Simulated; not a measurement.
How long does HSE06 take for NaGa47N48?

The system is a supercell of composition NaGa47N48 with a charge of −1 per cell. A run at the HSE06 level (96 atoms, 1×1×1 shifted k mesh) finished in 78 s, on one NVIDIA GB200 GPU and 8 threads of an Arm Neoverse V2. Every run below took under five minutes.

Cell: 96 atoms, edges of 9.548, 11.025 and 10.371 Å, angles of 90°, 11.37 Å³ per atom. Single points with forces, populations and analysis of states, run with an electronic-structure code. Settings: a 1×1×1 shifted k mesh; spin-polarised; symmetry off. Hardware for each run: one NVIDIA GB200 GPU and 8 threads of an Arm Neoverse V2.

Method  Basis        Gap (eV)  Largest force (eV/Å)  Net moment (μB)  Wall time
r²SCAN  PAW, 500 eV  0.17      0.136                 1.00             7.3 s
HSE06   PAW, 420 eV  0.73      0.489                 1.00             78 s

No ratio is drawn from the two times, since the runs differ in settings. At one k point in this cell, the results of HSE06 may be off.

Starting cell: 96 atoms, edges of 9.548, 11.025 and 10.371 Å, angles of 90°, 11.37 Å³ per atom. Its atoms' positions may differ from those above. Relaxation of the atoms, run with an electronic-structure code. Further output: populations and analysis of states. Settings: plane waves to 420 eV with PAW; a 1×1×1 shifted k mesh; spin-polarised; symmetry off. HSE06 took 2.3 min on one NVIDIA GB200 GPU and 8 threads of an Arm Neoverse V2. Result: gap 1.22 eV, net moment 1.00 μB.

At one k point in this cell, the results of HSE06 may be off.

The HSE06 (single point) run was launched with:
    dft run in.yaml --threads 8 --pin off --max-ram 118750MiB --runs-dir r --events-out ev --progress --plain --backend cuda --devices 0, --max-vram 170GiB

Each time is the wall time of a single run on a host shared with other jobs, which makes it rough. Other jobs may have used the GPU too. The program was a development build of December 2026, and later builds may differ in speed. With spin, its times can include a search for a lower state. Gaps lie between the cell's highest filled and lowest empty level on the k mesh. The results hold for the settings shown, and need not be converged.
